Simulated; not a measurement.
# What PBE and CCSD(T) cost for CH3IZn

CH3IZn has 6 atoms, and is taken here as neutral and with spin multiplicity 1. A run at the CCSD(T)/def2-TZVPP level (187 basis functions) took 25 s, on 4 threads of an Intel Xeon Platinum 8581C (Emerald Rapids), building on an earlier run. Every run below took under a minute.

Neighbour distances: Zn–I 2.44 Å, Zn–C 1.93 Å, C–H 1.09 Å. Single points, computed with an electronic-structure code. Settings: no search from other starts; core potential; started from an earlier run. Hardware for each run: 4 threads of an Intel Xeon Platinum 8581C (Emerald Rapids).

| Method | Basis | Energy (hartree) | Correlation energy (hartree) | HOMO–LUMO gap (eV) | Dipole (D) | Wall time | Notes |
| --- | --- | --- | --- | --- | --- | --- | --- |
| PBE-D4 | def2-TZVP (147 functions) | −2116.75387 | – | 4.92 | – | 0.55 s |  |
| revPBE-D4 | def2-TZVP (147 functions) | −2117.00742 | – | 4.95 | – | 0.60 s |  |
| r²SCAN-D4 | def2-TZVP (147 functions) | −2117.16662 | – | 5.55 | 2.08 | 1.4 s | also forces |
| HF | def2-TZVP (147 functions) | −2114.15373 | – | 11.74 | – | 0.90 s |  |
| B3LYP-D4 | def2-TZVP (147 functions) | −2117.24574 | – | 6.28 | – | 0.90 s |  |
| BHLYP-D4 | def2-TZVP (147 functions) | −2116.97850 | – | 8.45 | – | 0.95 s |  |
| PBE0-D4 | def2-TZVP (147 functions) | −2116.80664 | – | 6.84 | – | 0.90 s |  |
| B2PLYP | def2-TZVP (147 functions) | −2116.57600 | – | – | – | 1.6 s | 14 frozen orbitals |
| MP2 | def2-TZVP (147 functions) | −2115.24406 | −1.09029 | – | – | 0.95 s | 14 frozen orbitals |
| RPA@PBE | def2-TZVP (147 functions) | −2115.53072 | −1.43366 | – | – | 1.4 s | 14 frozen orbitals |
| CCSD(T) | def2-TZVPP (187 functions) | −2115.30582 | −1.15051 | – | – | 25 s | 14 frozen orbitals |

No ratio to PBE-D4/def2-TZVP is drawn for the higher levels, because of different settings or a start from an earlier run.

The CCSD(T)/def2-TZVPP run was launched with `dft run in.yaml --threads 4 --pin off --events-out ev --progress --plain --max-ram 3916MiB`.

Times are wall-clock times, each measured once on a host shared with other jobs, which makes it rough. The program was a development build of December 2026, and later builds may differ in speed. Results belong to these settings; their convergence is not shown here.
